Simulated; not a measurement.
CCoO: results and run times by method

CCoO has 3 atoms, and is taken here as neutral and with spin multiplicity 4, which need not be its ground state. A run at the CCSDT(Q)/def2-SVP level (59 basis functions) needed 36 s, on one NVIDIA H100 GPU and 2 threads of an AMD EPYC 7R13 (Zen 3). Every run below took under five minutes.

Neighbour distances: Co–C 1.71 Å, C–O 1.14 Å. Single points, run with an electronic-structure code. Settings: def2-SVP (59 functions).

Method    Energy (hartree)  Correlation energy (hartree)  Dipole (D)  Wall time  Hardware                                            Notes
PBE       −1495.41175       –                             –           13 s       1 thread, AMD EPYC 7R13 (Zen 3)                     unrestricted
r²SCAN    −1495.70147       –                             0.15        13 s       1 thread, AMD EPYC 7R13 (Zen 3)                     unrestricted; also forces
HF        −1493.76705       –                             –           11 s       1 thread, AMD EPYC 7R13 (Zen 3)                     unrestricted
B3LYP     −1495.79784       –                             –           8.5 s      1 thread, AMD EPYC 7R13 (Zen 3)                     unrestricted
r²SCANh   −1495.67073       –                             –           11 s       1 thread, AMD EPYC 7R13 (Zen 3)                     unrestricted
ωB97M-V   −1495.64399       –                             0.39        15 s       1 thread, AMD EPYC 7R13 (Zen 3)                     unrestricted; also forces
B2PLYP    −1495.35064       –                             –           14 s       1 thread, AMD EPYC 7R13 (Zen 3)                     11 frozen orbitals; unrestricted
RPA@PBE   −1494.48315       −0.80646                      –           14 s       1 thread, AMD EPYC 7R13 (Zen 3)                     11 frozen orbitals; unrestricted
CCSD(T)   −1494.29179       −0.55877                      –           76 s       1 thread, AMD EPYC 7R13 (Zen 3)                     11 frozen orbitals; restricted open-shell; also forces
CCSDT(Q)  −1494.29346       −0.56043                      –           36 s       1 × NVIDIA H100 + 2 threads, AMD EPYC 7R13 (Zen 3)  11 frozen orbitals; restricted open-shell

No ratio to PBE is drawn for the higher levels, because of different hardware or settings or searches for a lower state. ⟨S²⟩ of the unrestricted determinant reaches 4.56, against 3.75 for a pure spin state. CCSDT(Q) lies 1.67 millihartree below CCSD(T). The T1 diagnostic reaches 0.051, so coupled cluster is less dependable here than usual.

The CCSDT(Q) run was launched with:
    dft run in.yaml --threads 2 --pin off --events-out ev --progress --plain --max-ram 24576MiB --backend cuda --devices 0, --max-vram 18GiB

Times are wall-clock times, each measured once on a shared host, where other jobs can slow it. Other jobs may have used the GPU too. The times of the program are those of a development build of December 2026. Unless noted, its times include a search for a lower state from other starts. Results belong to these settings; their convergence is not shown here.
